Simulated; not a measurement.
# What PBE and PBE0 cost for C4H6I

C4H6I (SMILES [CH2]C(C)=CI) has 11 atoms, and is taken here as neutral and with spin multiplicity 2. A geometry optimisation at the PBE0-D4/def2-TZVPP level (258 basis functions) took 30 s, on 4 threads of an AMD EPYC 9R45 (Zen 5). Every run below took under a minute.

Neighbour distances at the start: C–I 2.09 Å, C–C 1.39 to 1.52 Å, C–H 1.10 to 1.11 Å. Geometry optimisations, run with an electronic-structure code. Settings: unrestricted; core potential.
- PBE-D4 (def2-SVP, 112 functions): 18 s on 4 threads of an Arm Neoverse N1; energy −453.34136 hartree, dipole 1.29 D
- HF (def2-SVP, 112 functions): 22 s on 4 threads of an Arm Neoverse N1; energy −451.45796 hartree, dipole 1.75 D
- PBE0-D4 (def2-TZVPP, 258 functions): 30 s on 4 threads of an AMD EPYC 9R45 (Zen 5); energy −453.56941 hartree, dipole 1.55 D

No ratio to PBE-D4/def2-SVP is drawn for PBE0-D4/def2-TZVPP, since the runs differ in hardware and settings. ⟨S²⟩ of the unrestricted determinant reaches 0.98, against 0.75 for a pure spin state.

The PBE0-D4/def2-TZVPP run was launched with `dft run input.yaml --threads 4 --pin off --max-ram 10240MiB --backend cpu --events-out ev --progress --plain --runs-dir out`.

Each time is the wall time of a single run on a shared host, where other jobs can slow it. The program was a development build of December 2026, and later builds may differ in speed. Unless noted, its times include a search for a lower state from other starts. Results belong to these settings; their convergence is not shown here.
